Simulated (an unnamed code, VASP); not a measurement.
# The cost of calculations on AgCuO

The system is a crystal of composition AgCuO. A relaxation of cell and atoms at the r²SCAN+U level (12 atoms, 8×8×8 k mesh) finished in 3.8 min in the unnamed code, on 2 threads of an Intel Xeon 6975P-C (Granite Rapids).

Starting cell: 12 atoms, space group I4_1/amd, edges of 6.385 Å, angles of 60°, 15.34 Å³ per atom. Relaxation of cell and atoms, computed with the unnamed code. Settings: plane waves to 500 eV with PAW; an 8×8×8 k mesh; no spin polarisation. r²SCAN+U (U = 4 eV on Cu) took 3.8 min on 2 threads of an Intel Xeon 6975P-C (Granite Rapids). Result: relaxed volume 15.30 Å³/atom, gap 0.53 eV.

Another cell: 12 atoms, space group I4_1/amd, edges of 6.487, 6.405 and 6.487 Å, angles of 60.4°, 59.2° and 60.4°, 15.88 Å³ per atom. Single point with forces and stress, run with VASP 6.6.1. Settings: plane waves to 600 eV with PAW (Ag, Cu, O); an 8×8×8 k mesh; no spin polarisation; PBE+U (U = 4 eV on Cu). Result: gap 0.22 eV, pressure −1.2 GPa, largest force 0.361 eV/Å.

A busy host probably lengthened the run of PBE+U.

The r²SCAN+U run was launched with `dft run input.yaml --threads 2 --pin off --max-ram 5120MiB --backend cpu --events-out ev --progress --plain --runs-dir out`.

Times are wall-clock times, each measured once on a host shared with other jobs, which makes it rough. The times of the unnamed code are those of a development build of December 2026. Gaps are read on the k mesh, which can miss the band edges. Results belong to these settings; their convergence is not shown here.
